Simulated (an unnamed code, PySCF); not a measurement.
# How long does CCSD(T) take for C4H5F3O2?

C4H5F3O2 (SMILES COC1(C(F)(F)F)CO1) has 14 atoms, and is taken here as neutral and with spin multiplicity 1. A run at the CCSD(T)/def2-SVP level (151 basis functions) took 4.5 min in the unnamed code, on 2 threads of an AMD EPYC (Zen 3).

Neighbour distances: C–F 1.34 Å, C–O 1.37 to 1.43 Å, C–C 1.47 to 1.53 Å, C–H 1.08 to 1.09 Å. TDDFT calculations with polarisability, run with PySCF 2.14.0 (with in-house routines). Settings: density fitting.
- OLYP (6-31G*, 136 functions; 6 singlets): lowest singlet excitation 7.90 eV, HOMO–LUMO gap 7.71 eV
- PBE0 (def2-SVPD, 235 functions; 6 singlets and 2 triplets): lowest singlet excitation 8.20 eV, HOMO–LUMO gap 9.39 eV

Another geometry was used too. Neighbour distances: C–F 1.34 Å, C–O 1.37 to 1.44 Å, C–C 1.46 to 1.53 Å, C–H 1.10 Å. Single points, run with the unnamed code. Each one ran with 2 threads of an AMD EPYC (Zen 3).
- MP2 (def2-TZVPP, 349 functions; 9 frozen orbitals): 55 s; energy −604.49235 hartree, correlation energy −1.86187 hartree
- CCSD(T) (def2-SVP, 151 functions; 9 frozen orbitals): 4.5 min; energy −603.43402 hartree, correlation energy −1.53383 hartree

No cost ratio is given, since the runs differ in settings.

Neighbour distances: C–F 1.34 Å, C–O 1.37 to 1.43 Å, C–C 1.47 to 1.53 Å, C–H 1.08 to 1.09 Å. Single point, run with the unnamed code. Settings: def2-SVP (151 functions); no search from other starts. r²SCAN-D4 took 7.8 s on 2 threads of an AMD EPYC (Zen 3). Result: energy −604.61926 hartree, HOMO–LUMO gap 8.24 eV.

The CCSD(T)/def2-SVP run was launched with `dft run input.yaml --threads 2 --pin off --max-ram 5220MiB --events-out events.jsonl --progress --plain --runs-dir runs`.

Each time is the wall time of a single run on a shared host, where other jobs can slow it. The unnamed code was a development build of December 2026, and later builds may differ in speed. Unless noted, its times include a search for a lower state from other starts. The results hold for the settings shown, and need not be converged.
